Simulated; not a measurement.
# The cost of calculations on S4

S4 has 4 atoms, and is taken here as neutral and with spin multiplicity 1. A run at the CCSD(T)/def2-TZVPP level (168 basis functions) took 18 s, on 4 threads of an Arm Neoverse V1, building on an earlier run. Every run below took under five minutes.

Neighbour distances: S–S 1.90 to 2.07 Å. Single points, computed with an electronic-structure code. Each run used 4 threads of an Arm Neoverse V1.

| Method | Basis | Energy (hartree) | Correlation energy (hartree) | HOMO–LUMO gap (eV) | Wall time | Notes |
| --- | --- | --- | --- | --- | --- | --- |
| BLYP-D4 | def2-TZVP (148 functions) | −1592.85312 | – | 1.37 | 1.1 s | no search from other starts; started from an earlier run |
| PBE-D4 | def2-TZVP (148 functions) | −1592.17261 | – | 1.39 | 1.0 s | no search from other starts; started from an earlier run |
| r²SCAN-D4 | def2-TZVP (148 functions) | −1592.72345 | – | 1.49 | 2.7 s | no search from other starts; started from an earlier run |
| HF | 6-31G (52 functions) | −1589.75865 | – | 6.07 | 0.20 s | no search from other starts |
| LC-ωPBE | def2-TZVP (148 functions) | −1592.31005 | – | 6.31 | 1.5 s | no search from other starts; started from an earlier run |
| PBE0-D4 | def2-TZVP (148 functions) | −1592.26909 | – | 2.67 | 1.6 s | no search from other starts; started from an earlier run |
| r²SCANh-D4 | def2-TZVP (148 functions) | −1592.70729 | – | 1.99 | 3.1 s | no search from other starts; started from an earlier run |
| PBE0-DH | def2-mTZVPP (108 functions) | −1592.12918 | – | – | 1.5 s | 20 frozen orbitals |
| MP2 | def2-TZVP (148 functions) | −1590.83625 | −0.73415 | – | 2.6 s | 20 frozen orbitals; no search from other starts; started from an earlier run |
| RPA@PBE | def2-TZVP (148 functions) | −1591.19886 | −1.15351 | – | 1.8 s | 20 frozen orbitals; no search from other starts; started from an earlier run |
| CCSD(T) | def2-TZVPP (168 functions) | −1590.91740 | −0.81508 | – | 18 s | 20 frozen orbitals; no search from other starts; started from an earlier run |

No ratio to PBE-D4/def2-TZVP is drawn for the higher levels, because of different settings or a start from an earlier run.

Neighbour distances at the start: S–S 1.95 to 2.19 Å. Geometry optimisations, computed with an electronic-structure code.

| Method | Basis | Energy (hartree) | Wall time | Hardware | Notes |
| --- | --- | --- | --- | --- | --- |
| LDA | def2-SVP (72 functions) | −1586.79156 | 16 s | 2 threads, Intel Xeon at 2.5 GHz (Skylake/Cascade Lake) |  |
| r²SCAN-D4 | def2-TZVPP (168 functions) | −1592.71262 | 33 s | 4 threads, Intel Xeon at 2.7 GHz |  |
| PBE0-D4 | def2-TZVPP (168 functions) | −1592.25623 | 72 s | 2 threads, Intel Xeon at 2.5 GHz (Skylake/Cascade Lake) |  |
| B2PLYP | def2-TZVPP (168 functions) | −1592.30574 | 59 s | 4 threads, Intel Xeon at 2.7 GHz | 20 frozen orbitals |

No ratio to LDA/def2-SVP is drawn for r²SCAN-D4/def2-TZVPP, PBE0-D4/def2-TZVPP or B2PLYP/def2-TZVPP, since the runs differ in hardware or settings.

The CCSD(T)/def2-TZVPP run was launched with `dft run in.yaml --threads 4 --pin off --events-out ev --progress --plain --max-ram 3916MiB`.

Each time is the wall time of a single run on a host shared with other jobs, which makes it rough. The program was a development build of December 2026, and later builds may differ in speed. Unless noted, its times include a search for a lower state from other starts. Results belong to these settings; their convergence is not shown here.
